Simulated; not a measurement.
# C3H3O: results and run times by method

C3H3O has 7 atoms, and is taken here with a charge of −1 and with spin multiplicity 1. A run at the CCSD(T)/def2-TZVPPD level (202 basis functions) needed 79 s, on 2 threads of an Arm Neoverse V2. Every run below took under five minutes.

Neighbour distances: C–O 1.45 Å, C–C 1.24 to 1.44 Å, O–H 0.96 Å, C–H 1.10 Å. Single points, run with an electronic-structure code. Settings: def2-TZVPPD (202 functions). Each run used 2 threads of an Arm Neoverse V2.

| Method | Energy (hartree) | Correlation energy (hartree) | HOMO–LUMO gap (eV) | Wall time | Notes |
| --- | --- | --- | --- | --- | --- |
| PBE-D4 | −191.10079 | – | – | 2.4 s |  |
| r²SCAN-D4 | −191.21685 | – | – | 4.4 s |  |
| B3LYP-D4 | −191.34180 | – | – | 3.3 s |  |
| PBE0-D4 | −191.10262 | – | 4.21 | 3.0 s |  |
| ωB97M-V | −191.25933 | – | – | 11 s |  |
| CCSD(T) | −190.94587 | −0.77507 | – | 79 s | 4 frozen orbitals |

With matching settings and hardware, r²SCAN-D4 took about 1.8 times as long as PBE-D4, ωB97M-V about 4.4 times and CCSD(T) about 33 times.

The CCSD(T) run was launched with `dft run in.yaml --threads 2 --pin off --events-out ev --progress --plain --max-ram 4352MiB`.

Times are wall-clock times, each measured once on a host shared with other jobs, which makes it rough. The times of the program are those of a development build of December 2026. Unless noted, its times include a search for a lower state from other starts. The results hold for the settings shown, and need not be converged.
